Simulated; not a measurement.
# Timings for Sn8Se8: LDA and r²SCAN

The system is a sheet of composition Sn8Se8. A run at the r²SCAN level (16 atoms, 10×10×1 k mesh) finished in 4.0 min, on 4 threads of an Arm Neoverse V1. Every run below took under five minutes.

Cell: 16 atoms, edges of 4.190, 4.460 and 63.861 Å, angles of 90°. Single points, computed with an electronic-structure code. Settings: a 10×10×1 k mesh; no spin polarisation. Hardware for each run: 4 threads of an Arm Neoverse V1.

| Method | Basis | Gap (eV) | Wall time |
| --- | --- | --- | --- |
| LDA | PAW, 420 eV | 0.71 | 2.3 min |
| r²SCAN | PAW, 500 eV | 1.05 | 4.0 min |

No ratio is drawn from the two times, since the runs differ in settings.

The r²SCAN run was launched with `dft run input.yaml --threads 4 --pin off --max-ram 16384MiB --backend cpu --events-out ev --progress --plain --runs-dir out`.

Each time is the wall time of a single run on a shared host, where other jobs can slow it. The times of the program are those of a development build of December 2026. Gaps are read on the k mesh, which can miss the band edges. The results hold for the settings shown, and need not be converged.
